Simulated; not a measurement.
# C12H18NiO4: results and run times by method

C12H18NiO4 has 35 atoms, and is taken here with a charge of +1 and with spin multiplicity 2. A run at the PBE0-D4/def2-TZVP level (649 basis functions) finished in 16 s, on one NVIDIA H100 GPU and 2 threads of an AMD EPYC 7R13 (Zen 3). Every run below took under a minute.

Neighbour distances: Ni–O 1.91 Å, C–O 1.28 Å, C–C 1.42 to 1.52 Å, C–H 1.10 to 1.11 Å. Single points, run with an electronic-structure code. Settings: def2-TZVP (649 functions); unrestricted; no search from other starts; density fitting. Each run used one NVIDIA H100 GPU and 2 threads of an AMD EPYC 7R13 (Zen 3).
- PBE-D4 (started from an earlier run): 15 s; energy −2276.36674 hartree
- r²SCAN-D4 (started from an earlier run): 14 s; energy −2277.07421 hartree
- PBE0-D4: 16 s; energy −2276.37024 hartree

No ratio to PBE-D4 is drawn for r²SCAN-D4 or PBE0-D4, because of different settings or a start from an earlier run. ⟨S²⟩ of the unrestricted determinant reaches 1.62, against 0.75 for a pure spin state.

The PBE0-D4 run was launched with `dft run in.yaml --threads 2 --pin off --events-out ev --progress --plain --max-ram 31744MiB --backend cuda --devices 0, --max-vram 18GiB`.

Times are wall-clock times, each measured once on a shared host, where other jobs can slow it. Other jobs may have used the GPU too. The times of the program are those of a development build of December 2026. Results belong to these settings; their convergence is not shown here.
